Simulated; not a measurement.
# InSi2H4F at 2 levels of theory: results, times and hardware

InSi2H4F (SMILES [F][In]([SiH])[SiH3]) has 8 atoms, and is taken here as neutral and with spin multiplicity 1. A run at the r²SCAN-D4/def2-SVP level (96 basis functions) needed 4.8 s, on 1 thread of an Intel Xeon at 2.5 GHz (Skylake/Cascade Lake).

Neighbour distances: In–Si 2.64 to 2.73 Å, In–F 2.11 Å, Si–H 1.48 to 1.52 Å. Single points, computed with an electronic-structure code. Hardware for each run: 1 thread of an Intel Xeon at 2.5 GHz (Skylake/Cascade Lake).
- r²SCAN-D4 (def2-SVP, 96 functions; no search from other starts; core potential): 4.8 s; energy −871.03430 hartree, HOMO–LUMO gap 1.89 eV
- HF (STO-3G, 54 functions): 2.1 s; energy −6354.35280 hartree

No cost ratio is given, since the runs differ in settings.

The r²SCAN-D4/def2-SVP run was launched with `dft run input.yaml --threads 1 --pin off --max-ram 2610MiB --events-out events.jsonl --progress --plain --runs-dir runs`.

Times are wall-clock times, each measured once on a host shared with other jobs, which makes it rough. The program was a development build of December 2026, and later builds may differ in speed. Unless noted, its times include a search for a lower state from other starts. The results hold for the settings shown, and need not be converged.
